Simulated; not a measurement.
Timings for CH6BNaOSi: MP2 and CCSD(T)

CH6BNaOSi has 11 atoms, and is taken here as neutral and with spin multiplicity 1. A run at the CCSD(T)/def2-SVP level (105 basis functions) took 12 s, on 2 threads of an Arm Neoverse V1. Every run below took under a minute.

Neighbour distances include: B–Si 2.08 Å, Na–O 2.06 Å, Na–B 2.81 Å, B–O 1.31 Å. Single points, computed with an electronic-structure code. Hardware for each run: 2 threads of an Arm Neoverse V1.

Method   Basis                       Energy (hartree)  Correlation energy (hartree)  Wall time  Notes
MP2      def2-TZVPP (251 functions)  −592.65135        −0.82403                      6.6 s      9 frozen orbitals
CCSD(T)  def2-SVP (105 functions)    −592.10300        −0.59633                      12 s       9 frozen orbitals

No cost ratio is given, since the runs differ in settings.

The CCSD(T)/def2-SVP run was launched with:
    dft run input.yaml --threads 2 --pin off --max-ram 4350MiB --events-out events.jsonl --progress --plain --runs-dir runs

Times are wall-clock times, each measured once on a host shared with other jobs, which makes it rough. The times of the program are those of a development build of December 2026. Unless noted, its times include a search for a lower state from other starts. Results belong to these settings; their convergence is not shown here.
